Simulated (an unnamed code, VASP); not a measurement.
# How long does r²SCAN take for CaPtCl6?

The system is a crystal of composition CaPtCl6. A relaxation of cell and atoms at the r²SCAN+rVV10 level (8 atoms, 4×6×4 k mesh) took 2.3 min in the unnamed code, on 4 threads of an Intel Xeon Platinum 8175M (Skylake).

Starting cell: 8 atoms, space group R-3, edges of 6.185, 6.185 and 6.761 Å, angles of 62.8°, 90° and 60°, 23.78 Å³ per atom. Relaxation of cell and atoms, computed with the unnamed code. Settings: plane waves to 500 eV with PAW; a 4×6×4 k mesh; no spin polarisation. r²SCAN+rVV10 took 2.3 min on 4 threads of an Intel Xeon Platinum 8175M (Skylake). Result: relaxed volume 23.87 Å³/atom, gap 1.94 eV.

The cell is the same as at the start above. Single point with forces and stress, computed with VASP 6.6.1. Settings: plane waves to 500 eV with PAW (Ca_sv, Cl, Pt); a 4×4×4 k mesh; no spin polarisation; PBEsol. Result: gap 1.66 eV, pressure −0.1 GPa, largest force 0.034 eV/Å.

The r²SCAN+rVV10 run was launched with `dft run input.yaml --threads 4 --pin off --max-ram 4608MiB --backend cpu --events-out ev --progress --plain --runs-dir out`.

Each time is the wall time of a single run on a shared host, where other jobs can slow it. The unnamed code was a development build of December 2026, and later builds may differ in speed. Gaps are read on the k mesh, which can miss the band edges. Results belong to these settings; their convergence is not shown here.
